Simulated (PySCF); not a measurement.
# The cost of calculations on NdH2O

NdH2O has 4 atoms, and is taken here with a charge of +2 and with spin multiplicity 1. A run at the ωB97X level (55 basis functions) finished in 1.6 s in PySCF, on 2 threads of an AMD EPYC 7R43 (Zen 3), building on an earlier run. Every run below took under ten seconds.

Neighbour distances: Nd–O 2.47 Å, O–H 0.98 Å. Single points with forces, run with PySCF 2.14.0. Settings: Nd lcecp-0-SVP with ECP50, O def2-SVP, H def2-SVP (55 functions); density fitting; 4 f electrons in the core, outside the multiplicity; started from an earlier run. Each run used 2 threads of an AMD EPYC 7R43 (Zen 3).
- M06-L: 1.9 s; energy −103.59406 hartree, HOMO–LUMO gap 7.28 eV
- ωB97X: 1.6 s; energy −103.58112 hartree, HOMO–LUMO gap 13.50 eV

No ratio is drawn from the two times, because of a start from an earlier run.

The ωB97X run was launched with `OMP_NUM_THREADS=2 python run.py`.

Times are wall-clock times, each measured once on a shared host, where other jobs can slow it. Results belong to these settings; their convergence is not shown here.
